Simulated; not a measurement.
# The cost of calculations on C2H5AlBClO

C2H5AlBClO has 11 atoms, and is taken here as neutral and with spin multiplicity 1. A run at the CCSD(T)/def2-TZVPP level (278 basis functions) needed 5.0 min, on 4 threads of an Arm Neoverse V1. Every run below took under ten minutes.

Neighbour distances include: Al–Cl 2.45 Å, B–Cl 1.93 Å, Al–C 2.00 Å, C–O 1.27 to 1.52 Å. Single points, run with an electronic-structure code. Each one ran with 4 threads of an Arm Neoverse V1.

| Method | Basis | Energy (hartree) | Correlation energy (hartree) | HOMO–LUMO gap (eV) | Dipole (D) | Wall time | Notes |
| --- | --- | --- | --- | --- | --- | --- | --- |
| LDA | def2-TZVPP (278 functions) | −877.88632 | – | 2.29 | – | 2.0 s |  |
| BLYP-D4 | def2-TZVPP (278 functions) | −881.93202 | – | 2.38 | – | 3.6 s |  |
| B97M-V | def2-TZVPP (278 functions) | −881.79226 | – | 2.82 | – | 16 s |  |
| r²SCAN-D4 | def2-TZVPP (278 functions) | −881.81670 | – | 2.70 | 3.13 | 8.5 s | also forces |
| BHLYP-D4 | def2-TZVPP (278 functions) | −881.88261 | – | 6.82 | – | 5.5 s |  |
| HSE06-D4 | def2-TZVPP (278 functions) | −881.47923 | – | 3.73 | – | 5.5 s |  |
| PBE0-D4 | def2-TZVPP (278 functions) | −881.50326 | – | 4.52 | – | 4.8 s |  |
| B2PLYP | def2-TZVPP (278 functions) | −881.57666 | – | – | – | 9.5 s | 14 frozen orbitals |
| MP2 | def2-QZVPP (518 functions) | −880.67995 | −1.00081 | – | – | 35 s | 14 frozen orbitals |
| RPA@PBE | def2-TZVPP (278 functions) | −881.12654 | −1.55638 | – | – | 11 s | 14 frozen orbitals |
| CCSD(T) | def2-TZVPP (278 functions) | −880.67745 | −1.02596 | – | – | 5.0 min | 14 frozen orbitals |

At the same numerical settings on the same kind of machine, B2PLYP/def2-TZVPP took about 4.9 times as long as LDA/def2-TZVPP, RPA@PBE/def2-TZVPP about 5.6 times and CCSD(T)/def2-TZVPP about 150 times. No ratio to LDA/def2-TZVPP is drawn for r²SCAN-D4/def2-TZVPP or MP2/def2-QZVPP, since the runs differ in settings.

The CCSD(T)/def2-TZVPP run was launched with `dft run in.yaml --threads 4 --pin off --events-out ev --progress --plain --max-ram 10444MiB`.

Times are wall-clock times, each measured once on a host shared with other jobs, which makes it rough. The times of the program are those of a development build of December 2026. Unless noted, its times include a search for a lower state from other starts. Results belong to these settings; their convergence is not shown here.
